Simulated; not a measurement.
# C2H8NO2Y at 8 levels of theory: results, times and hardware

C2H8NO2Y has 14 atoms, and is taken here with a charge of +1 and with spin multiplicity 2. A run at the CCSD(T)/def2-TZVPP level (323 basis functions) needed 41 s, on one NVIDIA H100 GPU and 2 threads of an AMD EPYC 7R13 (Zen 3). Every run below took under a minute.

Neighbour distances include: Y–O 2.03 Å, Y–N 2.15 Å, Y–C 3.20 Å, C–N 1.44 Å. Single points, run with an electronic-structure code. Settings: unrestricted; core potential. Each run used one NVIDIA H100 GPU and 2 threads of an AMD EPYC 7R13 (Zen 3).

| Method | Basis | Energy (hartree) | Correlation energy (hartree) | Wall time | Notes |
| --- | --- | --- | --- | --- | --- |
| PBE-D4 | def2-TZVPP (323 functions) | −324.22845 | – | 5.5 s |  |
| r²SCAN-D4 | def2-TZVPP (323 functions) | −324.42045 | – | 4.6 s |  |
| B3LYP-D4 | def2-TZVPP (323 functions) | −324.58898 | – | 2.8 s |  |
| PBE0-D4 | def2-TZVPP (323 functions) | −324.22414 | – | 2.7 s |  |
| ωB97M-V | def2-TZVPP (323 functions) | −324.36116 | – | 4.0 s |  |
| B2PLYP | def2-TZVPP (323 functions) | −324.25806 | – | 4.2 s | 5 frozen orbitals |
| MP2 | def2-QZVPP (606 functions) | −323.90497 | −1.38566 | 4.2 s | 5 frozen orbitals |
| CCSD(T) | def2-TZVPP (323 functions) | −323.85420 | −1.35231 | 41 s | 5 frozen orbitals |

No ratio to PBE-D4/def2-TZVPP is drawn for the higher levels, because of different settings or searches for a lower state.

The CCSD(T)/def2-TZVPP run was launched with `dft run in.yaml --threads 2 --pin off --events-out ev --progress --plain --max-ram 20480MiB --backend cuda --devices 0, --max-vram 18GiB`.

Times are wall-clock times, each measured once on a host shared with other jobs, which makes it rough. Other jobs may have used the GPU too. The times of the program are those of a development build of December 2026. Unless noted, its times include a search for a lower state from other starts. The results hold for the settings shown, and need not be converged.
